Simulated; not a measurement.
CH3OSi: results and run times by method

CH3OSi has 6 atoms, and is taken here with a charge of +1 and with spin multiplicity 1. A run at the CCSD(T)/def2-TZVPP level (146 basis functions) finished in 16 s, on 2 threads of an Arm Neoverse N1. Every run below took under a minute.

Neighbour distances: Si–O 1.54 Å, C–O 1.44 Å, C–H 1.09 Å. Single points, run with an electronic-structure code. Settings: def2-TZVPP (146 functions). Each run used 2 threads of an Arm Neoverse N1.

Method     Energy (hartree)  Correlation energy (hartree)  HOMO–LUMO gap (eV)  Wall time  Notes
PBE-D4     −404.12703        –                             –                   1.7 s
r²SCAN-D4  −404.31230        –                             –                   3.7 s
B3LYP-D4   −404.43759        –                             –                   2.2 s
PBE0-D4    −404.15395        –                             7.58                2.2 s
ωB97M-V    −404.35327        –                             –                   8.0 s
CCSD(T)    −403.74776        −0.52349                      –                   16 s       7 frozen orbitals

With matching settings and hardware, r²SCAN-D4 took about 2.2 times as long as PBE-D4, ωB97M-V about 4.7 times and CCSD(T) about 9.4 times.

The CCSD(T) run was launched with:
    dft run in.yaml --threads 2 --pin off --events-out ev --progress --plain --max-ram 4352MiB

Each time is the wall time of a single run on a shared host, where other jobs can slow it. The times of the program are those of a development build of December 2026. Unless noted, its times include a search for a lower state from other starts. The results hold for the settings shown, and need not be converged.
